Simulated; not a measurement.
# Timings for LiSi2H4F: HF and r²SCAN

LiSi2H4F (SMILES F[SiH+][Li-][SiH3]) has 8 atoms, and is taken here as neutral and with spin multiplicity 1. A run at the r²SCAN-D4/def2-SVP level (79 basis functions) finished in 5.7 s, on 1 thread of an Intel Xeon at 2.5 GHz (Skylake/Cascade Lake). Every run below took under ten seconds.

Neighbour distances: Si–F 1.64 Å, Li–Si 2.48 to 2.55 Å, Si–H 1.47 to 1.49 Å. Single points, run with an electronic-structure code. Hardware for each run: 1 thread of an Intel Xeon at 2.5 GHz (Skylake/Cascade Lake).

| Method | Basis | Energy (hartree) | Wall time | Notes |
| --- | --- | --- | --- | --- |
| r²SCAN-D4 | def2-SVP (79 functions) | −688.33723 | 5.7 s | no search from other starts |
| HF | STO-3G (32 functions) | −678.88225 | 0.66 s |  |

No ratio is drawn from the two times, since the runs differ in settings.

The r²SCAN-D4/def2-SVP run was launched with `dft run input.yaml --threads 1 --pin off --max-ram 2610MiB --events-out events.jsonl --progress --plain --runs-dir runs`.

Times are wall-clock times, each measured once on a host shared with other jobs, which makes it rough. The times of the program are those of a development build of December 2026. Unless noted, its times include a search for a lower state from other starts. The results hold for the settings shown, and need not be converged.
